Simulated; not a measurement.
# ThPd2Ge2: results and run times by method

The system is a crystal of composition ThPd2Ge2. A run at the HSE06 level (5 atoms, 8×8×8 k mesh) needed 6.5 min, on 4 threads of an Arm Neoverse V1. Every run below took under ten minutes.

Cell: 5 atoms, space group I4/mmm, edges of 5.963 Å, angles of 137.4°, 137.4° and 61.9°, 19.24 Å³ per atom. Single points with forces, stress, populations and fields on a grid, run with an electronic-structure code. Settings: no spin polarisation. Hardware for each run: 4 threads of an Arm Neoverse V1.

| Method | Basis | k mesh | Gap (eV) | Pressure (GPa) | Largest force (eV/Å) | Wall time | Notes |
| --- | --- | --- | --- | --- | --- | --- | --- |
| PBE | PAW, 420 eV | 10×10×10 | none | 0.0 | 0.008 | 44 s | also bands on a path, DOS and Bader charges |
| r²SCAN | PAW, 500 eV | 10×10×10 | none | −2.2 | 0.050 | 21 s |  |
| HSE06 | PAW, 420 eV | 8×8×8 | none | −3.1 | 0.191 | 6.5 min |  |

No ratio to PBE is drawn for r²SCAN or HSE06, since the runs differ in settings.

Starting cell: 5 atoms, space group I4/mmm, edges of 5.900 Å, angles of 137.3°, 137.3° and 61.9°, 18.64 Å³ per atom. Relaxations at fixed volume, computed with an electronic-structure code. Settings: an 8×8×8 k mesh; no spin polarisation. Each run used 8 threads of an Arm Neoverse V2.

| Method | Basis | Gap (eV) | Wall time |
| --- | --- | --- | --- |
| BLYP-D3(BJ) | PAW, 420 eV | none | 6.6 s |
| r²SCAN-D3(BJ)-ATM | PAW, 500 eV | none | 12 s |

No cost ratio is given, since the runs differ in settings.

The HSE06 run was launched with `dft run input.yaml --threads 4 --pin off --max-ram 8192MiB --backend cpu --events-out ev --progress --plain --runs-dir out`.

Each time is the wall time of a single run on a shared host, where other jobs can slow it. The times of the program are those of a development build of December 2026. The results hold for the settings shown, and need not be converged.
